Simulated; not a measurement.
# How long does RPA@PBE take for C24H20?

C24H20 (SMILES [H]C=Cc1ccc(C=Cc2ccc(C=Cc3ccccc3)cc2)cc1) has 44 atoms, and is taken here as neutral and with spin multiplicity 1. A run at the RPA@PBE/def2-SVP level (436 basis functions) needed 6.5 s, on one NVIDIA H100 GPU and 2 threads of an AMD EPYC 7R13 (Zen 3), building on an earlier run. Every run below took under ten seconds.

Neighbour distances: C–C 1.35 to 1.47 Å, C–H 1.10 to 1.11 Å. Single points, computed with an electronic-structure code. Settings: no search from other starts; started from an earlier run. Each run used one NVIDIA H100 GPU and 2 threads of an AMD EPYC 7R13 (Zen 3).

| Method | Basis | Energy (hartree) | Correlation energy (hartree) | HOMO–LUMO gap (eV) | Dipole (D) | Wall time | Notes |
| --- | --- | --- | --- | --- | --- | --- | --- |
| PBE-D4 | def2-TZVP (864 functions) | −925.73325 | – | 1.95 | 0.37 | 8.0 s | density fitting; also forces |
| r²SCAN-D4 | def2-TZVP (864 functions) | −926.36113 | – | 2.11 | – | 7.0 s | density fitting |
| CAM-B3LYP-D4 | def2-TZVP (864 functions) | −926.38580 | – | 5.24 | – | 6.0 s | density fitting |
| PBE0-D4 | def2-TZVP (864 functions) | −925.80745 | – | 3.32 | 0.31 | 6.5 s | density fitting; also forces |
| ωB97M-V | def2-TZVP (864 functions) | −926.49909 | – | 6.84 | – | 9.5 s | density fitting |
| PBE-QIDH | def2-TZVP (864 functions) | −925.57839 | – | – | – | 7.5 s | 24 frozen orbitals; density fitting |
| MP2 | def2-SVP (436 functions) | −922.89722 | −3.12612 | – | – | 6.5 s | 24 frozen orbitals |
| RPA@PBE | def2-SVP (436 functions) | −924.49363 | −4.89293 | – | – | 6.5 s | 24 frozen orbitals |

No ratio to PBE-D4/def2-TZVP is drawn for the higher levels, because of different settings or a start from an earlier run.

The RPA@PBE/def2-SVP run was launched with `dft run in.yaml --threads 2 --pin off --events-out ev --progress --plain --max-ram 22528MiB --backend cuda --devices 0, --max-vram 18GiB`.

Times are wall-clock times, each measured once on a shared host, where other jobs can slow it. Other jobs may have used the GPU too. The times of the program are those of a development build of December 2026. The results hold for the settings shown, and need not be converged.
